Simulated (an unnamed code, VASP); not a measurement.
What r²SCAN cost for MgTlBr5

The system is a crystal of composition MgTlBr5. A relaxation of cell and atoms at the r²SCAN+rVV10 level (7 atoms, 4×4×4 k mesh) took 82 min in VASP, with 1 MPI rank on an Intel Xeon.

Starting cell: 7 atoms, space group P4/mmm, edges of 5.088, 5.088 and 7.343 Å, angles of 90°, 27.15 Å³ per atom. Relaxation of cell and atoms, computed with VASP 6.6.1. Settings: plane waves to 660 eV with PAW (Br, Mg, Tl_d); a 4×4×4 k mesh; no spin polarisation. r²SCAN+rVV10 took 82 min with 1 MPI rank on an Intel Xeon. Result: relaxed volume 27.67 Å³/atom, no gap.

The time of r²SCAN+rVV10 includes a first relaxation with PBE, which took 12 min.

Starting cell: 7 atoms, space group P1, edges of 5.061, 5.110 and 7.286 Å, angles of 89.4°, 90.8° and 89.6°, 26.91 Å³ per atom. Relaxation of cell and atoms, run with the unnamed code. Settings: plane waves to 420 eV with PAW; a 4×4×2 k mesh; no spin polarisation; PBEsol. Result: relaxed volume 34.77 Å³/atom, gap 1.33 eV.

Each step of the r²SCAN+rVV10 run was launched with:
    mpirun -np 1 vasp_std > vasp.out

Times are wall-clock times, each measured once on a host shared with other jobs, which makes it rough. The unnamed code was a development build of December 2026. Gaps are read on the k mesh, which can miss the band edges. The results hold for the settings shown, and need not be converged.
